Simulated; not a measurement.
How long does PBE0 take for C6H8Si?

C6H8Si (SMILES C#CC([SiH3])=CC=C) has 15 atoms, and is taken here as neutral and with spin multiplicity 3, which need not be its ground state. A run at the PBE0/def2-SVPD level (208 basis functions) needed 9.0 s, on 2 threads of an Intel Xeon 6975P-C (Granite Rapids). Every run below took under ten seconds.

Neighbour distances: Si–C 1.89 Å, C–C 1.22 to 1.44 Å, Si–H 1.49 Å, C–H 1.07 to 1.10 Å. Single point, run with an electronic-structure code. Settings: def2-SVPD (208 functions); unrestricted. PBE0 took 9.0 s on 2 threads of an Intel Xeon 6975P-C (Granite Rapids). Result: energy −522.07923 hartree.

Another geometry was used too. Neighbour distances: Si–C 1.89 Å, C–C 1.20 to 1.44 Å, Si–H 1.46 Å, C–H 1.05 to 1.08 Å. Single point, computed with an electronic-structure code. Settings: def2-SVP (142 functions); unrestricted; no search from other starts. r²SCAN-D4 took 3.3 s on 2 threads of an Intel Xeon 6975P-C (Granite Rapids). Result: energy −522.30559 hartree.

The PBE0/def2-SVPD run was launched with:
    dft run input.yaml --threads 2 --pin off --max-ram 5220MiB --events-out events.jsonl --progress --plain --runs-dir runs

Times are wall-clock times, each measured once on a shared host, where other jobs can slow it. The program was a development build of December 2026, and later builds may differ in speed. Unless noted, its times include a search for a lower state from other starts. Results belong to these settings; their convergence is not shown here.
